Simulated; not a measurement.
# C6H5NO2: results and run times by method

C6H5NO2 (SMILES N#CC1C=C(O)C=C1O) has 14 atoms, and is taken here as neutral and with spin multiplicity 1. A run at the r²SCAN-D4/def2-SVP level (151 basis functions) needed 4.2 s, on 2 threads of an Arm Neoverse V2. Every run below took under ten seconds.

Neighbour distances include: C–O 1.35 Å, C–N 1.14 Å, C–C 1.34 to 1.51 Å, O–H 0.96 Å. Single points, run with an electronic-structure code. Each run used 2 threads of an Arm Neoverse V2.
- r²SCAN-D4 (def2-SVP, 151 functions; no search from other starts): 4.2 s; energy −436.21835 hartree, HOMO–LUMO gap 3.71 eV
- HF (STO-3G, 50 functions): 0.34 s; energy −428.67391 hartree

No cost ratio is given, since the runs differ in settings.

The r²SCAN-D4/def2-SVP run was launched with `dft run input.yaml --threads 2 --pin off --max-ram 5220MiB --events-out events.jsonl --progress --plain --runs-dir runs`.

Each time is the wall time of a single run on a host shared with other jobs, which makes it rough. The times of the program are those of a development build of December 2026. Unless noted, its times include a search for a lower state from other starts. Results belong to these settings; their convergence is not shown here.
